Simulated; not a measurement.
ZnGa17As17Se at 2 levels of theory: results, times and hardware

The system is an interface cell of composition ZnGa17As17Se. A run at the HSE06 level (36 atoms, 4×3×1 k mesh) needed 73 s, on one NVIDIA GB300 GPU and 8 threads of an Arm Neoverse V2. Every run below took under five minutes.

Cell: 36 atoms, edges of 4.002, 5.660 and 36.015 Å, angles of 90°. Single point with forces, populations and analysis of states, run with an electronic-structure code. Settings: plane waves to 420 eV with PAW; a 4×3×1 k mesh; no spin polarisation. HSE06 took 73 s on one NVIDIA GB300 GPU and 8 threads of an Arm Neoverse V2. Result: gap 1.41 eV, largest force 0.169 eV/Å.

Another structure of this composition, at the start: 36 atoms, edges of 4.002, 5.660 and 36.004 Å, angles of 90°. Relaxation of the atoms and part of the cell, computed with an electronic-structure code. Further output: populations. Settings: plane waves to 420 eV with PAW; a 6×4×1 k mesh; no spin polarisation. PBEsol took 22 s on one NVIDIA GB300 GPU and 8 threads of an Arm Neoverse V2. Result: gap 0.42 eV.

The HSE06 run was launched with:
    dft run in.yaml --threads 8 --pin off --max-ram 118750MiB --runs-dir r --events-out ev --progress --plain --backend cuda --devices 0,

Each time is the wall time of a single run on a host shared with other jobs, which makes it rough. Other jobs may have used the GPU too. The times of the program are those of a development build of December 2026. Gaps lie between the cell's highest filled and lowest empty level on the k mesh. Results belong to these settings; their convergence is not shown here.
